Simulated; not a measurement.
# How long does PBE0 take for C3H5NZn?

C3H5NZn (SMILES C[CH]1N=[CH][Zn]1) has 10 atoms, and is taken here as neutral and with spin multiplicity 1. A geometry optimisation at the PBE0-D4/def2-TZVP level (202 basis functions) took 37 s, on 4 threads of an Arm Neoverse V1.

Neighbour distances at the start: Zn–C 2.17 to 2.20 Å, C–N 1.27 to 1.40 Å, C–C 1.51 Å, C–H 1.11 Å. Geometry optimisations, computed with an electronic-structure code.

| Method | Basis | Energy (hartree) | Dipole (D) | Wall time | Hardware |
| --- | --- | --- | --- | --- | --- |
| BHLYP-D4 | def2-SVP (112 functions) | −1950.85376 | 0.93 | 65 s | 1 thread, Arm Neoverse V2 |
| PBE0-D4 | def2-TZVP (202 functions) | −1950.99720 | 0.48 | 37 s | 4 threads, Arm Neoverse V1 |

No cost ratio is given, since the runs differ in hardware and settings.

The PBE0-D4/def2-TZVP run was launched with `dft run in.yaml --threads 4 --pin off --events-out ev --progress --plain --max-ram 10444MiB`.

Times are wall-clock times, each measured once on a shared host, where other jobs can slow it. The program was a development build of December 2026, and later builds may differ in speed. Unless noted, its times include a search for a lower state from other starts. The results hold for the settings shown, and need not be converged.
